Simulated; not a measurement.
# CHAlGa at 11 levels of theory: results, times and hardware

CHAlGa has 4 atoms, and is taken here as neutral and with spin multiplicity 4, which need not be its ground state. A run at the CCSDT(Q)/cc-pVDZ level (64 basis functions) finished in 83 s, on 1 thread of an Arm Neoverse V1. Every run below took under five minutes.

Neighbour distances: Ga–Al 2.80 Å, Ga–C 1.86 Å, Al–C 1.82 Å, Al–H 1.58 Å. Single points, run with an electronic-structure code. Settings: unrestricted. Hardware for each run: 1 thread of an Arm Neoverse V1.

| Method | Basis | Energy (hartree) | Correlation energy (hartree) | Wall time | Notes |
| --- | --- | --- | --- | --- | --- |
| PBE | cc-pVDZ (64 functions) | −2205.26311 | – | 15 s |  |
| r²SCAN | cc-pVDZ (64 functions) | −2205.68014 | – | 44 s |  |
| HF | cc-pVDZ (64 functions) | −2203.40336 | – | 6.5 s |  |
| B3LYP | cc-pVDZ (64 functions) | −2205.81150 | – | 6.5 s |  |
| HSE06 | cc-pVDZ (64 functions) | −2205.31864 | – | 12 s |  |
| ωB97M-V | cc-pVDZ (64 functions) | −2205.60297 | – | 26 s |  |
| B2PLYP | cc-pVDZ (64 functions) | −2205.15856 | – | 9.0 s | 20 frozen orbitals |
| MP2 | STO-3G (33 functions) | −2177.90918 | −0.09460 | 9.0 s | 15 frozen orbitals |
| RPA@PBE | cc-pVDZ (64 functions) | −2203.74037 | −0.37974 | 22 s | 20 frozen orbitals |
| CCSD(T) | cc-pVDZ (64 functions) | −2203.63306 | −0.22970 | 24 s | 20 frozen orbitals |
| CCSDT(Q) | cc-pVDZ (64 functions) | −2203.63649 | −0.23312 | 83 s | 20 frozen orbitals |

No ratio to PBE/cc-pVDZ is drawn for the higher levels, because of different settings or searches for a lower state. ⟨S²⟩ of the unrestricted determinant reaches 4.20, against 3.75 for a pure spin state. CCSDT(Q)/cc-pVDZ lies 3.43 millihartree below CCSD(T)/cc-pVDZ. The T1 diagnostic reaches 0.072, so coupled cluster is less dependable here than usual.

The CCSDT(Q)/cc-pVDZ run was launched with `dft run in.yaml --threads 1 --pin off --events-out ev --progress --plain --max-ram 2393MiB`.

Each time is the wall time of a single run on a shared host, where other jobs can slow it. The times of the program are those of a development build of December 2026. Unless noted, its times include a search for a lower state from other starts. The results hold for the settings shown, and need not be converged.
